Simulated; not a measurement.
# How long does CCSD(T) take for CH4NSi?

CH4NSi has 7 atoms, and is taken here with a charge of −1 and with spin multiplicity 1. A run at the CCSD(T)/def2-TZVPPD level (190 basis functions) finished in 40 s, on 2 threads of an Arm Neoverse V1. Every run below took under a minute.

Neighbour distances: Si–N 1.80 Å, C–N 1.26 Å, Si–H 1.53 to 1.55 Å, C–H 1.10 to 1.11 Å. Single points, run with an electronic-structure code. Settings: def2-TZVPPD (190 functions). Each run used 2 threads of an Arm Neoverse V1.

| Method | Energy (hartree) | Correlation energy (hartree) | HOMO–LUMO gap (eV) | Wall time | Notes |
| --- | --- | --- | --- | --- | --- |
| PBE-D4 | −384.52059 | – | – | 1.9 s |  |
| r²SCAN-D4 | −384.69911 | – | – | 4.0 s |  |
| B3LYP-D4 | −384.82149 | – | – | 3.2 s |  |
| PBE0-D4 | −384.54736 | – | 3.97 | 2.8 s |  |
| ωB97M-V | −384.71636 | – | – | 10 s |  |
| CCSD(T) | −384.14046 | −0.56289 | – | 40 s | 7 frozen orbitals |

At the same numerical settings on the same kind of machine, r²SCAN-D4 took about 2.2 times as long as PBE-D4, ωB97M-V about 5.4 times and CCSD(T) about 21 times. The highest filled level lies above zero in at least one run, where the extra charge is then held only by the finite basis.

The CCSD(T) run was launched with `dft run in.yaml --threads 2 --pin off --events-out ev --progress --plain --max-ram 4352MiB`.

Each time is the wall time of a single run on a shared host, where other jobs can slow it. The program was a development build of December 2026, and later builds may differ in speed. Unless noted, its times include a search for a lower state from other starts. Results belong to these settings; their convergence is not shown here.
